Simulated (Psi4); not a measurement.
# SiPH3Cl at 5 levels of theory: results, times and hardware

SiPH3Cl (SMILES P[SiH]Cl) has 6 atoms, and is taken here as neutral and with spin multiplicity 2. A run at the r²SCAN/cc-pVTZ-F12 level (240 basis functions) needed 40 s in Psi4, on 1 thread of an Intel Xeon 6975P-C (Granite Rapids). Every run below took under a minute.

Neighbour distances: Si–Cl 2.03 Å, Si–P 2.24 Å, P–H 1.38 to 1.39 Å, Si–H 1.47 Å. Single points, run with Psi4 1.11. Settings: unrestricted. Hardware for each run: 1 thread of an Intel Xeon 6975P-C (Granite Rapids).

| Method | Basis | Energy (hartree) | Correlation energy (hartree) | Dipole (D) | Wall time | Notes |
| --- | --- | --- | --- | --- | --- | --- |
| r²SCAN | cc-pVTZ-F12 (240 functions) | −1092.83841 | – | 1.41 | 40 s | density fitting |
| HF | def2-SVP (69 functions) | −1090.58395 | – | 1.91 | 1.9 s |  |
| B3LYP | 6-31G* (63 functions) | −1092.84612 | – | 1.89 | 9.3 s | Cartesian functions |
| PBE0 | def2-SVP (69 functions) | −1092.10123 | – | 1.64 | 16 s | also forces |
| MP2 | 6-31+G* (72 functions) | −1091.16702 | −0.29455 | – | 3.3 s | 15 frozen orbitals |

No ratio to r²SCAN/cc-pVTZ-F12 is drawn for B3LYP/6-31G*, PBE0/def2-SVP or MP2/6-31+G*, since the runs differ in settings.

The r²SCAN/cc-pVTZ-F12 run was launched with `psi4 -i calc.in -o calc.out -n 1`.

Each time is the wall time of a single run on a host shared with other jobs, which makes it rough. The results hold for the settings shown, and need not be converged.
